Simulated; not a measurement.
# How long does r²SCAN take for LiSi2H4F?

LiSi2H4F has 8 atoms, and is taken here as neutral and with spin multiplicity 1. A run at the r²SCAN-D4/def2-SVP level (79 basis functions) needed 7.0 s, on 1 thread of an Intel Xeon at 2.5 GHz (Skylake/Cascade Lake). Every run below took under ten seconds.

Neighbour distances include: Si–Si 2.29 Å, Si–F 1.66 Å, Li–Si 2.65 to 2.96 Å, Li–F 1.90 Å. Single points, run with an electronic-structure code. Hardware for each run: 1 thread of an Intel Xeon at 2.5 GHz (Skylake/Cascade Lake).

| Method | Basis | Energy (hartree) | Wall time | Notes |
| --- | --- | --- | --- | --- |
| r²SCAN-D4 | def2-SVP (79 functions) | −688.30756 | 7.0 s | no search from other starts |
| HF | STO-3G (32 functions) | −678.88024 | 0.89 s |  |

No ratio is drawn from the two times, since the runs differ in settings.

The r²SCAN-D4/def2-SVP run was launched with `dft run input.yaml --threads 1 --pin off --max-ram 2610MiB --events-out events.jsonl --progress --plain --runs-dir runs`.

Each time is the wall time of a single run on a shared host, where other jobs can slow it. The program was a development build of December 2026, and later builds may differ in speed. Unless noted, its times include a search for a lower state from other starts. The results hold for the settings shown, and need not be converged.
